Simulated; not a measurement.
What HF and r²SCAN cost for CH2B2F

CH2B2F (SMILES [B+]=[B-]=C.[F-]) has 6 atoms, and is taken here with a charge of −1 and with spin multiplicity 1. A run at the r²SCAN-D4/def2-SVPD level (99 basis functions) took 7.5 s, on 1 thread of an AMD EPYC (Zen 3). Every run below took under ten seconds.

Neighbour distances: B–C 1.44 Å, B–B 1.46 Å, C–H 1.08 Å. No bond of normal length joins CH2B2 and F, which come within 2.31 Å. Single points, computed with an electronic-structure code. Each run used 1 thread of an AMD EPYC (Zen 3).

Method     Basis                     Energy (hartree)  Wall time  Notes
r²SCAN-D4  def2-SVPD (99 functions)  −188.39468        7.5 s      no search from other starts
HF         STO-3G (22 functions)     −184.69271        0.66 s

No cost ratio is given, since the runs differ in settings.

The r²SCAN-D4/def2-SVPD run was launched with:
    dft run input.yaml --threads 1 --pin off --max-ram 2610MiB --events-out events.jsonl --progress --plain --runs-dir runs

Times are wall-clock times, each measured once on a host shared with other jobs, which makes it rough. The program was a development build of December 2026, and later builds may differ in speed. Unless noted, its times include a search for a lower state from other starts. The results hold for the settings shown, and need not be converged.
